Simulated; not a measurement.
# How long does r²SCAN take for Gd2N?

The system is a crystal of composition Gd2N. A run at the r²SCAN level (3 atoms, 12×12×12 k mesh) needed 2.4 min, on 1 thread of an AMD EPYC 7R43 (Zen 3).

Starting cell: 3 atoms, space group R-3m, edges of 6.425 Å, angles of 31.9°, 21.96 Å³ per atom. Relaxation of cell and atoms, computed with an electronic-structure code. Further output: populations. Settings: plane waves to 420 eV with PAW; a 12×12×12 k mesh; spin-polarised. PBE took 3.6 min on 1 thread of an AMD EPYC 7R43 (Zen 3). Result: relaxed volume 22.01 Å³/atom, no gap, net moment 14.87 μB.

Another cell: 3 atoms, space group R-3m, edges of 6.423 Å, angles of 32°, 22.01 Å³ per atom. Single point with forces, stress and populations, computed with an electronic-structure code. Settings: plane waves to 500 eV with PAW; a 12×12×12 k mesh; spin-polarised. r²SCAN took 2.4 min on 1 thread of an AMD EPYC 7R43 (Zen 3). Result: no gap, pressure −0.1 GPa, largest force 0.105 eV/Å, net moment 15.22 μB.

The r²SCAN run was launched with `dft run input.yaml --threads 1 --pin off --max-ram 2560MiB --backend cpu --events-out ev --progress --plain --runs-dir out`.

Times are wall-clock times, each measured once on a host shared with other jobs, which makes it rough. The times of the program are those of a development build of December 2026. With spin, its times can include a search for a lower state. Some runs may not have reached the lowest state. The results hold for the settings shown, and need not be converged.
